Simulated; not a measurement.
What PBE and PBE0 cost for CH2F3Ga

CH2F3Ga has 7 atoms, and is taken here with a charge of +1 and with spin multiplicity 2. A run at the PBE0-D4/def2-TZVP level (184 basis functions) finished in 4.7 s, on 4 threads of an Arm Neoverse V1, building on an earlier run. Every run below took under ten seconds.

Neighbour distances: Ga–C 2.01 Å, C–F 1.35 to 1.36 Å, Ga–H 1.56 Å. Single points, computed with an electronic-structure code. Settings: def2-TZVP (184 functions); unrestricted; no search from other starts; started from an earlier run. Each run used 4 threads of an Arm Neoverse V1.

Method     Energy (hartree)  Wall time
PBE-D4     −2262.81381       3.4 s
r²SCAN-D4  −2263.27078       9.0 s
PBE0-D4    −2262.83477       4.7 s

No ratio to PBE-D4 is drawn for r²SCAN-D4 or PBE0-D4, because of a start from an earlier run.

The PBE0-D4 run was launched with:
    dft run in.yaml --threads 4 --pin off --events-out ev --progress --plain --max-ram 3916MiB

Each time is the wall time of a single run on a host shared with other jobs, which makes it rough. The times of the program are those of a development build of December 2026. Results belong to these settings; their convergence is not shown here.
